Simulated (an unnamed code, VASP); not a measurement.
# Timings for Al3BN4: HSE06

The system is a periodic cell of composition Al3BN4. A run at the HSE06 level (96 atoms, 1×1×1 k mesh) needed 9.5 min in VASP, on one NVIDIA H100 GPU and 4 MPI ranks on an AMD EPYC 7R13 (Zen 3).

Cell: 96 atoms, space group P1, edges of 8.907, 10.323 and 9.608 Å, angles of 90°, 9.20 Å³ per atom. Single point with forces, stress and fields on a grid, run with VASP 6.6.1. Settings: plane waves to 520 eV with PAW (Al, B, N); a 1×1×1 k mesh; no spin polarisation. HSE06 (PRECFOCK = Fast) took 9.5 min on one NVIDIA H100 GPU and 4 MPI ranks on an AMD EPYC 7R13 (Zen 3). Result: gap 5.85 eV, pressure −2.2 GPa, largest force 0.363 eV/Å.

The time of HSE06 includes a first step with PBE, which took 2.6 min. A busy host probably lengthened the run of HSE06.

Starting cell: 96 atoms, space group P1, edges of 8.912, 10.290 and 9.577 Å, angles of 90°, 9.15 Å³ per atom. Relaxation of the atoms and part of the cell, run with the unnamed code. Further output: populations. Settings: plane waves to 420 eV with PAW; a 1×1×1 shifted k mesh; no spin polarisation; PBEsol. Result: relaxed volume 9.20 Å³/atom, gap 5.13 eV.

Each step of the HSE06 run was launched with `mpirun -np 4 vasp_gam > vasp.out`.

Times are wall-clock times, each measured once on a host shared with other jobs, which makes it rough. Other jobs may have used the GPU too. Gaps are read on the k mesh, which can miss the band edges. The 1×1×1 mesh is coarse, and a denser one would cost more. Results belong to these settings; their convergence is not shown here.
